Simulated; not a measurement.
# The cost of calculations on CH7ClGeSi

CH7ClGeSi has 11 atoms, and is taken here with a charge of −1 and with spin multiplicity 2. A run at the PBE0/def2-TZVPD level (243 basis functions) took 20 s, on 2 threads of an Intel Xeon Platinum 8259CL (Cascade Lake).

Neighbour distances include: Ge–Si 2.38 Å, Si–Cl 2.07 Å, Si–C 1.86 Å, Ge–H 1.54 Å. Single point with forces, computed with an electronic-structure code. Settings: def2-mTZVPP (144 functions); restricted open-shell. B97 took 7.0 s on 4 threads of an Arm Neoverse V2. Result: energy −2868.81886 hartree.

Another geometry was used too. Neighbour distances include: Ge–Si 2.38 Å, Si–Cl 2.09 Å, Si–C 1.87 Å, Ge–H 1.54 Å. Single point, computed with an electronic-structure code. Settings: def2-TZVPD (243 functions); unrestricted; no search from other starts. PBE0 took 20 s on 2 threads of an Intel Xeon Platinum 8259CL (Cascade Lake). Result: energy −2868.49043 hartree.

The PBE0/def2-TZVPD run was launched with `dft run input.yaml --threads 2 --pin off --max-ram 4350MiB --events-out events.jsonl --progress --plain --runs-dir runs`.

Times are wall-clock times, each measured once on a shared host, where other jobs can slow it. The program was a development build of December 2026, and later builds may differ in speed. Unless noted, its times include a search for a lower state from other starts. Results belong to these settings; their convergence is not shown here.
